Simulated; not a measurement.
# Timings for SiNHCl: PBE, CCSDT(Q) and more

SiNHCl has 4 atoms, and is taken here as neutral and with spin multiplicity 2. A run at the CCSDT(Q)/cc-pVDZ level (55 basis functions) finished in 23 s, on one NVIDIA H100 GPU and 2 threads of an AMD EPYC 7R13 (Zen 3).

Neighbour distances: Si–Cl 2.05 Å, Si–N 1.81 Å, N–H 1.03 Å. Single points, run with an electronic-structure code. Settings: cc-pVDZ (55 functions).

| Method | Energy (hartree) | Correlation energy (hartree) | Dipole (D) | Wall time | Hardware | Notes |
| --- | --- | --- | --- | --- | --- | --- |
| PBE | −804.61548 | – | – | 1.4 s | 1 thread, AMD EPYC 7R13 (Zen 3) | unrestricted |
| r²SCAN | −804.92740 | – | 1.37 | 3.8 s | 1 thread, AMD EPYC 7R13 (Zen 3) | unrestricted; also forces |
| HF | −803.45268 | – | – | 2.5 s | 1 thread, AMD EPYC 7R13 (Zen 3) | unrestricted |
| B3LYP | −805.04521 | – | – | 2.1 s | 1 thread, AMD EPYC 7R13 (Zen 3) | unrestricted |
| r²SCANh | −804.92006 | – | – | 4.2 s | 1 thread, AMD EPYC 7R13 (Zen 3) | unrestricted |
| ωB97M-V | −804.95516 | – | 1.47 | 9.0 s | 1 thread, AMD EPYC 7R13 (Zen 3) | unrestricted; also forces |
| B2PLYP | −804.68611 | – | – | 4.4 s | 1 thread, AMD EPYC 7R13 (Zen 3) | 11 frozen orbitals; unrestricted |
| RPA@PBE | −804.01518 | −0.61135 | – | 1.9 s | 1 thread, AMD EPYC 7R13 (Zen 3) | 11 frozen orbitals; unrestricted |
| CCSD(T) | −803.84921 | −0.40226 | – | 12 s | 1 thread, AMD EPYC 7R13 (Zen 3) | 11 frozen orbitals; restricted open-shell; also forces |
| CCSDT(Q) | −803.85233 | −0.39964 | – | 23 s | 1 × NVIDIA H100 + 2 threads, AMD EPYC 7R13 (Zen 3) | 11 frozen orbitals; unrestricted |

No ratio to PBE is drawn for the higher levels, because of different hardware or settings or searches for a lower state. ⟨S²⟩ of the unrestricted determinant reaches 0.91, against 0.75 for a pure spin state. The T1 diagnostic reaches 0.058, so coupled cluster is less dependable here than usual.

The CCSDT(Q) run was launched with `dft run in.yaml --threads 2 --pin off --events-out ev --progress --plain --max-ram 24576MiB --backend cuda --devices 0, --max-vram 18GiB`.

Times are wall-clock times, each measured once on a shared host, where other jobs can slow it. Other jobs may have used the GPU too. The program was a development build of December 2026, and later builds may differ in speed. Unless noted, its times include a search for a lower state from other starts. Results belong to these settings; their convergence is not shown here.
